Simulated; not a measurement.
# What HF and r²SCAN cost for ZnGeSiH3

ZnGeSiH3 (SMILES [SiH][GeH2][Zn]) has 6 atoms, and is taken here as neutral and with spin multiplicity 2. A run at the r²SCAN-D4/def2-SVP level (96 basis functions) took 6.6 s, on 2 threads of an AMD EPYC 7R43 (Zen 3). Every run below took under a minute.

Neighbour distances: Zn–Ge 2.50 Å, Ge–Si 2.44 Å, Ge–H 1.65 to 1.74 Å, Si–H 1.50 Å. Single points, run with an electronic-structure code. Settings: unrestricted. Hardware for each run: 2 threads of an AMD EPYC 7R43 (Zen 3).
- r²SCAN-D4 (def2-SVP, 96 functions; no search from other starts): 6.6 s; energy −4146.92629 hartree
- HF (STO-3G, 48 functions): 16 s; energy −4096.40721 hartree

No cost ratio is given, since the runs differ in settings. ⟨S²⟩ of the unrestricted determinant reaches 1.82, against 0.75 for a pure spin state.

The r²SCAN-D4/def2-SVP run was launched with `dft run input.yaml --threads 2 --pin off --max-ram 4350MiB --events-out events.jsonl --progress --plain --runs-dir runs`.

Times are wall-clock times, each measured once on a shared host, where other jobs can slow it. The times of the program are those of a development build of December 2026. Unless noted, its times include a search for a lower state from other starts. Results belong to these settings; their convergence is not shown here.
